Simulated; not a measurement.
# AlSi2H5: results and run times by method

AlSi2H5 has 8 atoms, and is taken here as neutral and with spin multiplicity 1. A run at the CCSD(T)/def2-TZVPP level (196 basis functions) finished in 30 s, on 2 threads of an Arm Neoverse V2. Every run below took under a minute.

Neighbour distances: Si–Si 2.39 Å, Al–Si 2.31 to 2.58 Å, Si–H 1.49 to 1.64 Å, Al–H 1.58 to 1.89 Å. Single points, computed with an electronic-structure code. Settings: def2-TZVPP (196 functions). Hardware for each run: 2 threads of an Arm Neoverse V2.
- PBE-D4: 2.6 s; energy −823.95413 hartree
- r²SCAN-D4: 5.5 s; energy −824.30529 hartree
- B3LYP-D4: 3.1 s; energy −824.46191 hartree
- PBE0-D4: 3.5 s; energy −824.03186 hartree, HOMO–LUMO gap 4.89 eV
- ωB97M-V: 11 s; energy −824.30879 hartree
- CCSD(T) (15 frozen orbitals): 30 s; energy −823.04449 hartree, correlation energy −0.40446 hartree

With matching settings and hardware, r²SCAN-D4 took about 2.2 times as long as PBE-D4, ωB97M-V about 4.1 times and CCSD(T) about 12 times.

The CCSD(T) run was launched with `dft run in.yaml --threads 2 --pin off --events-out ev --progress --plain --max-ram 4352MiB`.

Times are wall-clock times, each measured once on a shared host, where other jobs can slow it. The times of the program are those of a development build of December 2026. Unless noted, its times include a search for a lower state from other starts. Results belong to these settings; their convergence is not shown here.
